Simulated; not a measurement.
# What HF and r²SCAN cost for AlH3SeS

AlH3SeS has 6 atoms, and is taken here as neutral and with spin multiplicity 1. A run at the r²SCAN-D4/def2-SVP level (83 basis functions) took 8.9 s, on 1 thread of an Intel Xeon at 2.5 GHz (Skylake/Cascade Lake). Every run below took under ten seconds.

Neighbour distances: Al–Se 2.32 Å, Al–S 2.06 Å, Se–H 1.45 Å. No bond of normal length joins AlHSeS, H and H, which come within 0.82 Å. Single points, computed with an electronic-structure code. Each run used 1 thread of an Intel Xeon at 2.5 GHz (Skylake/Cascade Lake).

| Method | Basis | Energy (hartree) | Wall time | Notes |
| --- | --- | --- | --- | --- |
| r²SCAN-D4 | def2-SVP (83 functions) | −3043.45316 | 8.9 s | no search from other starts |
| HF | STO-3G (39 functions) | −3007.44042 | 2.4 s |  |

No cost ratio is given, since the runs differ in settings. A busy host probably lengthened the runs of r²SCAN-D4/def2-SVP and HF/STO-3G.

The r²SCAN-D4/def2-SVP run was launched with `dft run input.yaml --threads 1 --pin off --max-ram 2610MiB --events-out events.jsonl --progress --plain --runs-dir runs`.

Each time is the wall time of a single run on a host shared with other jobs, which makes it rough. The program was a development build of December 2026, and later builds may differ in speed. Unless noted, its times include a search for a lower state from other starts. The results hold for the settings shown, and need not be converged.
